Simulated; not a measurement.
# Li3Pb: results and run times by method

The system is a crystal of composition Li3Pb. A run at the r²SCAN level (8 atoms, 6×6×6 k mesh) finished in 2.6 min, on 1 thread of an Arm Neoverse V1. Every run below took under five minutes.

Cell: 8 atoms, space group R-3c, edges of 5.379 Å, angles of 96.5°, 19.04 Å³ per atom. Single points with forces, stress, bands on a path, DOS, Bader charges and populations, run with an electronic-structure code. Settings: a 6×6×6 k mesh; no spin polarisation. Each run used 1 thread of an Arm Neoverse V1.

| Method | Basis | Gap (eV) | Pressure (GPa) | Largest force (eV/Å) | Wall time | Notes |
| --- | --- | --- | --- | --- | --- | --- |
| PBE | PAW, 420 eV | none | 0.0 | 0.001 | 1.8 min | also fields on a grid |
| r²SCAN | PAW, 500 eV | none | −0.4 | 0.013 | 2.6 min |  |

No cost ratio is given, since the runs differ in settings.

The r²SCAN run was launched with `dft run input.yaml --threads 1 --pin off --max-ram 2048MiB --backend cpu --events-out ev --progress --plain --runs-dir out`.

Each time is the wall time of a single run on a host shared with other jobs, which makes it rough. The program was a development build of December 2026, and later builds may differ in speed. Results belong to these settings; their convergence is not shown here.
